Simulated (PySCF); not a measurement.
Timings for C9H9NO4: PBE, B3LYP and more

C9H9NO4 (SMILES COC(=O)c1cccc(C(=O)OC)n1) has 23 atoms, and is taken here as neutral and with spin multiplicity 1. An NMR calculation at the B3LYP/pcSseg-1 level (283 basis functions) needed 1.9 min in PySCF, on 1 thread of an Intel Xeon Platinum 8375C (Ice Lake). Every run below took under five minutes.

Neighbour distances: C–O 1.21 to 1.42 Å, C–N 1.32 Å, C–C 1.38 to 1.50 Å, C–H 1.08 to 1.09 Å. NMR calculations, computed with PySCF 2.14.0 (with in-house routines). Settings: pcSseg-1 (283 functions); density fitting. Each one ran with 1 thread of an Intel Xeon Platinum 8375C (Ice Lake).

Method  Mean C shielding (ppm)  Mean H shielding (ppm)  HOMO–LUMO gap (eV)  Wall time  Notes
PBE     54.3                    26.05                   3.27                3.1 min
B3LYP   50.8                    26.22                   5.30                1.9 min
PBE0    56.6                    26.07                   5.76                2.8 min    also fields on a grid

On like hardware and at like settings, B3LYP took about 0.61 times as long as PBE. A ratio under one can come from fewer iterations or a quieter host. No ratio to PBE is drawn for PBE0, since the runs differ in settings.

Times are wall-clock times, each measured once on a shared host, where other jobs can slow it. The results hold for the settings shown, and need not be converged.
